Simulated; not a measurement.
# How long does CCSD(T) take for Os2O2?

Os2O2 has 4 atoms, and is taken here with a charge of +1 and with spin multiplicity 2. A run at the CCSD(T)/def2-SVP level (92 basis functions) took 74 s, on 4 threads of an Arm Neoverse V1, building on an earlier run. Every run below took under five minutes.

Neighbour distances: Os–Os 2.41 Å, Os–O 1.65 to 1.94 Å. Single points, run with an electronic-structure code. Settings: unrestricted; no search from other starts; core potential; started from an earlier run. Each run used 4 threads of an Arm Neoverse V1.

| Method | Basis | Energy (hartree) | Correlation energy (hartree) | Wall time | Notes |
| --- | --- | --- | --- | --- | --- |
| BLYP-D4 | def2-TZVP (142 functions) | −331.54031 | – | 3.7 s |  |
| PBE-D4 | def2-TZVP (142 functions) | −331.50879 | – | 3.2 s |  |
| r²SCAN-D4 | def2-TZVP (142 functions) | −331.56648 | – | 18 s | also forces |
| HF | def2-TZVP (142 functions) | −329.16845 | – | 5.5 s |  |
| PBE0-D4 | def2-TZVP (142 functions) | −331.34464 | – | 9.0 s |  |
| r²SCANh-D4 | def2-TZVP (142 functions) | −331.48988 | – | 19 s |  |
| ωB97M-V | def2-TZVP (142 functions) | −331.27003 | – | 45 s |  |
| B2PLYP | def2-TZVP (142 functions) | −331.10524 | – | 8.5 s | 2 frozen orbitals |
| MP2 | def2-TZVP (142 functions) | −330.38627 | −1.21782 | 5.0 s | 2 frozen orbitals |
| RPA@PBE | def2-TZVP (142 functions) | −330.84411 | −1.87365 | 6.5 s | 2 frozen orbitals |
| CCSD(T) | def2-SVP (92 functions) | −329.99781 | −1.06024 | 74 s | 2 frozen orbitals |

No ratio to PBE-D4/def2-TZVP is drawn for the higher levels, because of different settings or a start from an earlier run. ⟨S²⟩ of the unrestricted determinant reaches 3.39, against 0.75 for a pure spin state. The T1 diagnostic reaches 0.068, so coupled cluster is less dependable here than usual.

The CCSD(T)/def2-SVP run was launched with `dft run in.yaml --threads 4 --pin off --events-out ev --progress --plain --max-ram 3916MiB`.

Each time is the wall time of a single run on a host shared with other jobs, which makes it rough. The times of the program are those of a development build of December 2026. The results hold for the settings shown, and need not be converged.
